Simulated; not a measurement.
# What PBE and CCSD(T) cost for Si4H10ClF

Si4H10ClF has 16 atoms, and is taken here as neutral and with spin multiplicity 1. A run at the CCSD(T)/def2-TZVPP level (381 basis functions) needed 9.0 s, on one NVIDIA H100 GPU and 4 threads of an AMD EPYC 7R13 (Zen 3).

Neighbour distances: Si–Si 2.33 to 2.59 Å, Si–F 1.63 Å, Si–H 1.48 to 1.75 Å. No bond of normal length joins Si4H10F and Cl, which come within 1.73 Å. The geometry comes from a search for a transition state. Single points, run with an electronic-structure code.

| Method | Basis | Energy (hartree) | Correlation energy (hartree) | HOMO–LUMO gap (eV) | Wall time | Hardware | Notes |
| --- | --- | --- | --- | --- | --- | --- | --- |
| LDA | def2-TZVPP (381 functions) | −1717.29570 | – | – | 4.5 s | 1 × NVIDIA H100 + 4 threads, AMD EPYC 7R13 (Zen 3) |  |
| PBE-D4 | def2-TZVPP (381 functions) | −1723.25378 | – | – | 4.4 s | 1 × NVIDIA H100 + 4 threads, AMD EPYC 7R13 (Zen 3) |  |
| B97M-V | def2-TZVPP (381 functions) | −1723.68341 | – | – | 8.5 s | 1 × NVIDIA H100 + 4 threads, AMD EPYC 7R13 (Zen 3) |  |
| r²SCAN-D4 | def2-TZVPP (381 functions) | −1723.95977 | – | – | 4.4 s | 1 × NVIDIA H100 + 4 threads, AMD EPYC 7R13 (Zen 3) |  |
| HF | STO-3G (60 functions) | −1700.75958 | – | – | 0.35 s | 4 threads, AMD EPYC 7R13 (Zen 3) |  |
| B3LYP-D4 | def2-TZVPP (381 functions) | −1724.26760 | – | – | 4.9 s | 1 × NVIDIA H100 + 4 threads, AMD EPYC 7R13 (Zen 3) |  |
| PBE0-D4 | def2-TZVPP (381 functions) | −1723.40580 | – | 6.20 | 5.5 s | 1 × NVIDIA H100 + 4 threads, AMD EPYC 7R13 (Zen 3) |  |
| ωB97M-V | def2-TZVPP (381 functions) | −1723.96520 | – | – | 8.0 s | 1 × NVIDIA H100 + 4 threads, AMD EPYC 7R13 (Zen 3) |  |
| PBE-QIDH | def2-TZVPP (381 functions) | −1722.95112 | – | – | 6.0 s | 1 × NVIDIA H100 + 4 threads, AMD EPYC 7R13 (Zen 3) | 26 frozen orbitals |
| MP2 | def2-QZVPP (707 functions) | −1721.69945 | −1.07384 | – | 7.0 s | 1 × NVIDIA H100 + 4 threads, AMD EPYC 7R13 (Zen 3) | 26 frozen orbitals |
| RPA@PBE | def2-TZVPP (381 functions) | −1722.23495 | −1.76871 | – | 4.3 s | 1 × NVIDIA H100 + 4 threads, AMD EPYC 7R13 (Zen 3) | 26 frozen orbitals |
| CCSD(T) | def2-TZVPP (381 functions) | −1721.69378 | −1.12177 | – | 9.0 s | 1 × NVIDIA H100 + 4 threads, AMD EPYC 7R13 (Zen 3) | 26 frozen orbitals |

No ratio to PBE-D4/def2-TZVPP is drawn for the higher levels, because of different settings or a GPU on a shared host.

The CCSD(T)/def2-TZVPP run was launched with `dft run in.yaml --threads 4 --pin off --events-out ev --progress --plain --max-ram 66560MiB --backend cuda --devices 0, --max-vram 37GiB`.

Each time is the wall time of a single run on a host shared with other jobs, which makes it rough. Other jobs may have used the GPU too. The times of the program are those of a development build of December 2026. Unless noted, its times include a search for a lower state from other starts. Results belong to these settings; their convergence is not shown here.
